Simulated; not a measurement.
# What HF and r²SCAN cost for BGe2H4Cl

BGe2H4Cl has 8 atoms, and is taken here as neutral and with spin multiplicity 1. A run at the r²SCAN-D4/def2-SVP level (116 basis functions) finished in 1.9 s, on 2 threads of an Arm Neoverse V2. Every run below took under ten seconds.

Neighbour distances include: Ge–Ge 2.53 Å, Ge–Cl 2.43 Å, B–Ge 1.94 Å, B–Cl 1.76 Å. Single points, computed with an electronic-structure code. Hardware for each run: 2 threads of an Arm Neoverse V2.
- r²SCAN-D4 (def2-SVP, 116 functions; no search from other starts): 1.9 s; energy −4640.70061 hartree
- HF (STO-3G, 54 functions): 0.32 s; energy −4584.76216 hartree

No cost ratio is given, since the runs differ in settings.

The r²SCAN-D4/def2-SVP run was launched with `dft run input.yaml --threads 2 --pin off --max-ram 4350MiB --events-out events.jsonl --progress --plain --runs-dir runs`.

Each time is the wall time of a single run on a shared host, where other jobs can slow it. The times of the program are those of a development build of December 2026. Unless noted, its times include a search for a lower state from other starts. The results hold for the settings shown, and need not be converged.
